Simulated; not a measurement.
# Timings for HfSi3: LDA, r²SCAN and more

The system is a crystal of composition HfSi3. A run at the r²SCAN level (4 atoms, 8×8×8 k mesh) took 6.3 s, on 2 threads of an Arm Neoverse V1. Every run below took under ten seconds.

Cell: 4 atoms, space group Pm-3m, edges of 3.974 Å, angles of 90°, 15.68 Å³ per atom. Single points with forces, stress and populations, computed with an electronic-structure code. Settings: an 8×8×8 k mesh; no spin polarisation. Hardware for each run: 2 threads of an Arm Neoverse V1.

| Method | Basis | Gap (eV) | Pressure (GPa) | Wall time | Notes |
| --- | --- | --- | --- | --- | --- |
| LDA | PAW, 420 eV | none | −6.0 | 2.5 s |  |
| PBEsol | PAW, 420 eV | none | −3.7 | 2.5 s |  |
| r²SCAN | PAW, 500 eV | none | −2.8 | 6.3 s | also fields on a grid |

No ratio to LDA is drawn for r²SCAN, since the runs differ in settings.

The r²SCAN run was launched with `dft run input.yaml --threads 2 --pin off --max-ram 2662MiB --backend cpu --events-out ev --progress --plain --runs-dir out`.

Each time is the wall time of a single run on a shared host, where other jobs can slow it. The program was a development build of December 2026, and later builds may differ in speed. The results hold for the settings shown, and need not be converged.
